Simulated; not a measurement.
# What LDA and CCSD(T) cost for CH3BCl2O

CH3BCl2O (SMILES OB(Cl)CCl) has 8 atoms, and is taken here as neutral and with spin multiplicity 1. A run at the CCSD(T)/def2-TZVPP level (219 basis functions) finished in 2.9 min, on 2 threads of an Arm Neoverse V1. Every run below took under five minutes.

Neighbour distances include: C–Cl 1.79 Å, B–Cl 1.76 Å, B–O 1.34 Å, B–C 1.58 Å. Single points, computed with an electronic-structure code. Each one ran with 2 threads of an Arm Neoverse V1.

| Method | Basis | Energy (hartree) | Correlation energy (hartree) | HOMO–LUMO gap (eV) | Dipole (D) | Wall time | Notes |
| --- | --- | --- | --- | --- | --- | --- | --- |
| LDA | def2-TZVPP (219 functions) | −1056.42675 | – | 5.93 | – | 2.0 s |  |
| BLYP-D4 | def2-TZVPP (219 functions) | −1060.54391 | – | 6.07 | – | 3.2 s |  |
| B97M-V | def2-TZVPP (219 functions) | −1060.33387 | – | 6.93 | – | 16 s |  |
| r²SCAN-D4 | def2-TZVPP (219 functions) | −1060.44646 | – | 6.73 | 1.20 | 8.5 s | also forces |
| HSE06-D4 | def2-TZVPP (219 functions) | −1060.10005 | – | 7.69 | – | 6.0 s |  |
| PBE0-D4 | def2-TZVPP (219 functions) | −1060.12318 | – | 8.48 | – | 5.5 s |  |
| r²SCAN0-D4 | def2-TZVPP (219 functions) | −1060.42461 | – | 8.90 | – | 9.5 s |  |
| PBE-QIDH | def2-TZVPP (219 functions) | −1059.93222 | – | – | – | 9.0 s | 13 frozen orbitals |
| MP2 | def2-QZVPP (401 functions) | −1059.34809 | −0.95999 | – | – | 30 s | 13 frozen orbitals |
| RPA@PBE | def2-TZVPP (219 functions) | −1059.72549 | −1.42400 | – | – | 8.0 s | 13 frozen orbitals |
| CCSD(T) | def2-TZVPP (219 functions) | −1059.32398 | −0.96769 | – | – | 2.9 min | 13 frozen orbitals |

On like hardware and at like settings, PBE-QIDH/def2-TZVPP took about 4.6 times as long as LDA/def2-TZVPP, RPA@PBE/def2-TZVPP about 4.1 times and CCSD(T)/def2-TZVPP about 90 times. No ratio to LDA/def2-TZVPP is drawn for r²SCAN-D4/def2-TZVPP or MP2/def2-QZVPP, since the runs differ in settings.

The CCSD(T)/def2-TZVPP run was launched with `dft run in.yaml --threads 2 --pin off --events-out ev --progress --plain --max-ram 4352MiB`.

Times are wall-clock times, each measured once on a host shared with other jobs, which makes it rough. The times of the program are those of a development build of December 2026. Unless noted, its times include a search for a lower state from other starts. The results hold for the settings shown, and need not be converged.
